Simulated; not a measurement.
# The cost of calculations on BSnH4Cl

BSnH4Cl has 7 atoms, and is taken here as neutral and with spin multiplicity 1. A run at the CCSD(T)/def2-TZVPP level (179 basis functions) took 77 s, on 2 threads of an Arm Neoverse V2. Every run below took under five minutes.

Neighbour distances include: B–Sn 2.24 Å, B–Cl 1.80 Å, Sn–H 1.78 Å, Cl–H 1.31 Å. No bond of normal length joins BSnH3Cl and H, which come within 1.81 Å. Single points, run with an electronic-structure code. Settings: def2-TZVPP (179 functions); core potential. Each one ran with 2 threads of an Arm Neoverse V2.

| Method | Energy (hartree) | Correlation energy (hartree) | HOMO–LUMO gap (eV) | Wall time | Notes |
| --- | --- | --- | --- | --- | --- |
| PBE-D4 | −701.32851 | – | – | 2.9 s |  |
| r²SCAN-D4 | −701.58030 | – | – | 6.0 s |  |
| B3LYP-D4 | −701.65440 | – | – | 2.8 s |  |
| PBE0-D4 | −701.36146 | – | 2.44 | 2.9 s |  |
| ωB97M-V | −701.42484 | – | – | 11 s |  |
| CCSD(T) | −700.33933 | −0.74845 | – | 77 s | 10 frozen orbitals |

On like hardware and at like settings, r²SCAN-D4 took about 2.1 times as long as PBE-D4, ωB97M-V about 3.6 times and CCSD(T) about 26 times.

The CCSD(T) run was launched with `dft run in.yaml --threads 2 --pin off --events-out ev --progress --plain --max-ram 4352MiB`.

Times are wall-clock times, each measured once on a host shared with other jobs, which makes it rough. The program was a development build of December 2026, and later builds may differ in speed. Unless noted, its times include a search for a lower state from other starts. The results hold for the settings shown, and need not be converged.
